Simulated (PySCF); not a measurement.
# What PBE and B3LYP cost for C6H12O

C6H12O (SMILES CC1CCCCO1) has 19 atoms, and is taken here as neutral and with spin multiplicity 1. A run at the B3LYP/def2-TZVP level (289 basis functions) needed 27 s in PySCF, on 1 thread of an Arm Neoverse V1.

Neighbour distances: C–O 1.41 to 1.42 Å, C–C 1.52 to 1.53 Å, C–H 1.10 to 1.11 Å. Single points, run with PySCF 2.14.0 (with in-house routines). Settings: def2-TZVP (289 functions); density fitting. Each run used 1 thread of an Arm Neoverse V1.

| Method | Energy (hartree) | HOMO–LUMO gap (eV) | Dipole (D) | Wall time |
| --- | --- | --- | --- | --- |
| PBE | −310.78424 | 5.86 | 1.27 | 60 s |
| TPSS | −311.24670 | 6.19 | 1.29 | 73 s |
| B3LYP | −311.20503 | 7.63 | 1.36 | 27 s |
| HSE06 | −310.85463 | 7.41 | 1.35 | 68 s |
| PBE0 | −310.82870 | 8.18 | 1.35 | 23 s |

On like hardware and at like settings, TPSS took about 1.2 times as long as PBE, and HSE06 about 1.1 times. No ratio to PBE is drawn for PBE0, because of possibly different loads on the hosts.

Each time is the wall time of a single run on a host shared with other jobs, which makes it rough. The results hold for the settings shown, and need not be converged.
